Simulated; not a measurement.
# C3FO at 4 levels of theory: results, times and hardware

C3FO (SMILES [C-]#CC(=O)F) has 5 atoms, and is taken here with a charge of −1 and with spin multiplicity 1. A run at the CCSD(T)/def2-SVPD level (106 basis functions) needed 9.3 s, on 2 threads of an Arm Neoverse V1.

Neighbour distances: C–F 1.46 Å, C–O 1.22 Å, C–C 1.27 to 1.40 Å. Single points, computed with an electronic-structure code. Hardware for each run: 2 threads of an Arm Neoverse V1.

| Method | Basis | Energy (hartree) | Correlation energy (hartree) | HOMO–LUMO gap (eV) | Wall time | Notes |
| --- | --- | --- | --- | --- | --- | --- |
| PBE0 | def2-TZVPD (191 functions) | −289.14549 | – | 5.69 | 3.6 s | also forces |
| MP2 | def2-TZVPPD (191 functions) | −288.89272 | −0.93903 | – | 4.2 s | 5 frozen orbitals |
| CCSD(T) | def2-SVPD (106 functions) | −288.44004 | −0.81953 | – | 9.3 s | 5 frozen orbitals |

No ratio to PBE0/def2-TZVPD is drawn for MP2/def2-TZVPPD or CCSD(T)/def2-SVPD, since the runs differ in settings.

Another geometry was used too. Neighbour distances: C–F 1.48 Å, C–O 1.20 Å, C–C 1.25 to 1.37 Å. Single point, computed with an electronic-structure code. Settings: def2-SVPD (106 functions); no search from other starts. r²SCAN-D4 took 1.3 s on 2 threads of an Arm Neoverse V1. Result: energy −288.99323 hartree.

The CCSD(T)/def2-SVPD run was launched with `dft run input.yaml --threads 2 --pin off --max-ram 4350MiB --events-out events.jsonl --progress --plain --runs-dir runs`.

Times are wall-clock times, each measured once on a shared host, where other jobs can slow it. The times of the program are those of a development build of December 2026. Unless noted, its times include a search for a lower state from other starts. Results belong to these settings; their convergence is not shown here.
